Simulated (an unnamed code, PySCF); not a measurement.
C7H5ClO at 5 levels of theory: results, times and hardware

C7H5ClO (SMILES O=Cc1ccc(Cl)cc1) has 14 atoms, and is taken here as neutral and with spin multiplicity 1. A run at the CCSD(T)/def2-SVP level (155 basis functions) finished in 79 s in the unnamed code, on 2 threads of an Arm Neoverse V2.

Neighbour distances: C–Cl 1.72 Å, C–O 1.20 Å, C–C 1.38 to 1.47 Å, C–H 1.08 to 1.11 Å. TDDFT calculations with polarisability, computed with PySCF 2.14.0 (with in-house routines). Settings: def2-SVPD (230 functions); density fitting. Each run used 1 thread of an Arm Neoverse V1.

Method  Lowest singlet excitation (eV)  HOMO–LUMO gap (eV)  Notes
B97-D   3.47                            3.33                3 singlets and 5 triplets; continuum solvent, methanol
PBE0    3.70                            5.46                6 singlets and 2 triplets

Another geometry was used too. Neighbour distances: C–Cl 1.73 Å, C–O 1.21 Å, C–C 1.39 to 1.48 Å, C–H 1.09 to 1.12 Å. Single points, run with the unnamed code. Hardware for each run: 2 threads of an Arm Neoverse V2.

Method   Basis                       Energy (hartree)  Correlation energy (hartree)  Wall time  Notes
MP2      def2-TZVPP (360 functions)  −803.99121        −1.50605                      21 s       13 frozen orbitals
CCSD(T)  def2-SVP (155 functions)    −803.25470        −1.31207                      79 s       13 frozen orbitals

No cost ratio is given, since the runs differ in settings.

Neighbour distances: C–Cl 1.72 Å, C–O 1.20 Å, C–C 1.38 to 1.47 Å, C–H 1.08 to 1.11 Å. Single point, computed with the unnamed code. Settings: def2-SVP (155 functions); no search from other starts. r²SCAN-D4 took 3.0 s on 2 threads of an Arm Neoverse V2. Result: energy −804.55568 hartree, HOMO–LUMO gap 3.47 eV.

The CCSD(T)/def2-SVP run was launched with:
    dft run input.yaml --threads 2 --pin off --max-ram 5220MiB --events-out events.jsonl --progress --plain --runs-dir runs

Times are wall-clock times, each measured once on a host shared with other jobs, which makes it rough. The times of the unnamed code are those of a development build of December 2026. Unless noted, its times include a search for a lower state from other starts. Results belong to these settings; their convergence is not shown here.
